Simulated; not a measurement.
# The cost of calculations on CH7MoN3

CH7MoN3 (SMILES [CH3][Mo](=[NH])(=[NH])[NH2]) has 12 atoms, and is taken here as neutral and with spin multiplicity 1. A run at the CCSD(T)/def2-TZVPP level (278 basis functions) finished in 9.8 min, on 4 threads of an Arm Neoverse V2.

Neighbour distances: Mo–N 1.73 to 1.94 Å, Mo–C 2.12 Å, N–H 1.01 Å, C–H 1.09 Å. Single points, run with an electronic-structure code. Settings: core potential. Each one ran with 4 threads of an Arm Neoverse V2.

| Method | Basis | Energy (hartree) | Correlation energy (hartree) | HOMO–LUMO gap (eV) | Dipole (D) | Wall time | Notes |
| --- | --- | --- | --- | --- | --- | --- | --- |
| LDA | def2-TZVPP (278 functions) | −273.10715 | – | 4.18 | – | 1.8 s |  |
| revPBE-D4 | def2-TZVPP (278 functions) | −274.98351 | – | 4.19 | – | 3.0 s |  |
| B97M-V | def2-TZVPP (278 functions) | −274.91787 | – | 4.60 | – | 14 s |  |
| r²SCAN-D4 | def2-TZVPP (278 functions) | −274.87316 | – | 4.51 | 1.43 | 7.5 s | also forces |
| BHLYP-D4 | def2-TZVPP (278 functions) | −274.66985 | – | 8.32 | – | 4.5 s |  |
| HSE06-D4 | def2-TZVPP (278 functions) | −274.67312 | – | 5.46 | – | 4.3 s |  |
| PBE0-D4 | def2-TZVPP (278 functions) | −274.68493 | – | 6.24 | – | 4.2 s |  |
| B2PLYP | def2-TZVPP (278 functions) | −274.69564 | – | – | – | 9.0 s | 4 frozen orbitals |
| MP2 | def2-QZVPP (519 functions) | −274.44810 | −1.54629 | – | – | 38 s | 4 frozen orbitals |
| RPA@PBE | def2-TZVPP (278 functions) | −274.91926 | −2.10496 | – | – | 10 s | 4 frozen orbitals |
| CCSD(T) | def2-TZVPP (278 functions) | −274.36268 | −1.47598 | – | – | 9.8 min | 4 frozen orbitals |

On like hardware and at like settings, B2PLYP/def2-TZVPP took about 5.0 times as long as LDA/def2-TZVPP, RPA@PBE/def2-TZVPP about 5.6 times and CCSD(T)/def2-TZVPP about 330 times. No ratio to LDA/def2-TZVPP is drawn for r²SCAN-D4/def2-TZVPP or MP2/def2-QZVPP, since the runs differ in settings.

The CCSD(T)/def2-TZVPP run was launched with `dft run in.yaml --threads 4 --pin off --events-out ev --progress --plain --max-ram 11315MiB`.

Each time is the wall time of a single run on a shared host, where other jobs can slow it. The times of the program are those of a development build of December 2026. Unless noted, its times include a search for a lower state from other starts. Results belong to these settings; their convergence is not shown here.
